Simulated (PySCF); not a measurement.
# What KT3 and PBE0 cost for C3H8AlF3S

C3H8AlF3S (SMILES C[S+]([AlH3-])CC(F)(F)F) has 16 atoms, and is taken here as neutral and with spin multiplicity 1. An NMR calculation at the PBE0/pcSseg-1 level (190 basis functions) finished in 25 s in PySCF, on 1 thread of an Arm Neoverse V2. Every run below took under a minute.

Neighbour distances include: Al–S 2.47 Å, C–S 1.81 to 1.82 Å, C–F 1.33 to 1.34 Å, C–C 1.52 Å. NMR calculations, computed with PySCF 2.14.0 (with in-house routines). Settings: density fitting. Each run used 1 thread of an Arm Neoverse V2.

| Method | Basis | Mean C shielding (ppm) | Mean H shielding (ppm) | HOMO–LUMO gap (eV) | Wall time | Notes |
| --- | --- | --- | --- | --- | --- | --- |
| KT3 | pcSseg-1 (190 functions) | 115.9 | 28.41 | 5.57 | 40 s | also field gradients and fields on a grid |
| PBE0 | pcSseg-1 (190 functions) | 117.4 | 28.28 | 7.81 | 25 s | also field gradients |
| WP04 | ANO-RCC-VDZP (160 functions) | 109.4 | 29.08 | 6.78 | 36 s |  |

No ratio to KT3/pcSseg-1 is drawn for PBE0/pcSseg-1 or WP04/ANO-RCC-VDZP, since the runs differ in settings.

Times are wall-clock times, each measured once on a shared host, where other jobs can slow it. Results belong to these settings; their convergence is not shown here.
